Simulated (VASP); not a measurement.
# Mg2BeF6: results and run times by method

The system is a supercell of composition Mg2BeF6 with a charge of −2 per cell. A run at the r²SCAN level (9 atoms, 2×2×2 shifted k mesh) took 2.2 min in VASP, with 1 MPI rank on an AMD EPYC 7R43 (Zen 3). Every run below took under five minutes.

Cell: 9 atoms, edges of 7.983, 3.991 and 3.991 Å, angles of 90°, 14.13 Å³ per atom. Single points with forces and stress, computed with VASP 6.6.1. Settings: plane waves to 520 eV with PAW (Be, F, Mg); a 2×2×2 shifted k mesh; no spin polarisation. Hardware for each run: 1 MPI rank on an AMD EPYC 7R43 (Zen 3).

| Method | Largest force (eV/Å) | Wall time | Notes |
| --- | --- | --- | --- |
| PBEsol | 0.528 | 35 s | also fields on a grid |
| RPBE | 0.615 | 30 s | also fields on a grid |
| r²SCAN | 0.567 | 2.2 min |  |

No ratio to PBEsol is drawn for r²SCAN, since the runs differ in settings. The forces show that the atoms are well away from equilibrium. The time of r²SCAN includes a first step with PBE, which took 30 s.

Each step of the r²SCAN run was launched with `mpirun -np 1 vasp_std > vasp.out`.

Each time is the wall time of a single run on a host shared with other jobs, which makes it rough. The 2×2×2 mesh is coarse, and a denser one would cost more. Results belong to these settings; their convergence is not shown here.
